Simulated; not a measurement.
# Timings for Na3Pd: PBE, r²SCAN and more

The system is a crystal of composition Na3Pd. A run at the r²SCAN level (4 atoms, 12×12×12 k mesh) finished in 2.7 min, on 1 thread of an Intel Xeon Platinum 8259CL (Cascade Lake).

Cell: 4 atoms, space group Fm-3m, edges of 5.116 Å, angles of 60°, 23.66 Å³ per atom. Single points with forces, stress, bands on a path, DOS, Bader charges and populations, computed with an electronic-structure code. Settings: a 12×12×12 k mesh; no spin polarisation. Hardware for each run: 1 thread of an Intel Xeon Platinum 8259CL (Cascade Lake).

| Method | Basis | Gap (eV) | Pressure (GPa) | Wall time | Notes |
| --- | --- | --- | --- | --- | --- |
| LDA | PAW, 420 eV | none | −2.6 | 1.7 min |  |
| PBE | PAW, 420 eV | none | 0.0 | 94 s | also fields on a grid |
| r²SCAN | PAW, 500 eV | none | −0.8 | 2.7 min | also fields on a grid |

No ratio to PBE is drawn for r²SCAN, since the runs differ in settings.

The r²SCAN run was launched with `dft run input.yaml --threads 1 --pin off --max-ram 2560MiB --backend cpu --events-out ev --progress --plain --runs-dir out`.

Times are wall-clock times, each measured once on a host shared with other jobs, which makes it rough. The program was a development build of December 2026, and later builds may differ in speed. The results hold for the settings shown, and need not be converged.
